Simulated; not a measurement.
# Re12: results and run times by method

The system is a slab of composition Re12. A run at the r²SCAN+rVV10 level (12 atoms, 9×9×1 k mesh) needed 13 s, on one NVIDIA H100 GPU and 2 threads of an AMD EPYC 7R13 (Zen 3).

Starting cell: 12 atoms, edges of 2.737, 4.417 and 28.643 Å, angles of 90°. Relaxation of the atoms, computed with an electronic-structure code. Settings: plane waves to 420 eV with PAW; a 12×8×1 k mesh; no spin polarisation. LDA took 2.5 min on 4 threads of an Intel Xeon at 2.7 GHz. Result: no gap.

Another structure of this composition: 12 atoms, edges of 4.754, 4.754 and 29.005 Å, angles of 90°, 90° and 120°. Single point with forces, computed with an electronic-structure code. Settings: plane waves to 500 eV with PAW (an earlier set); a 9×9×1 k mesh; no spin polarisation. r²SCAN+rVV10 took 13 s on one NVIDIA H100 GPU and 2 threads of an AMD EPYC 7R13 (Zen 3). Result: no gap, largest force 1.011 eV/Å.

The forces show that the atoms are well away from equilibrium.

Each time is the wall time of a single run on a host shared with other jobs, which makes it rough. Other jobs may have used the GPU too. The program was a development build of December 2026, and later builds may differ in speed. Results belong to these settings; their convergence is not shown here.
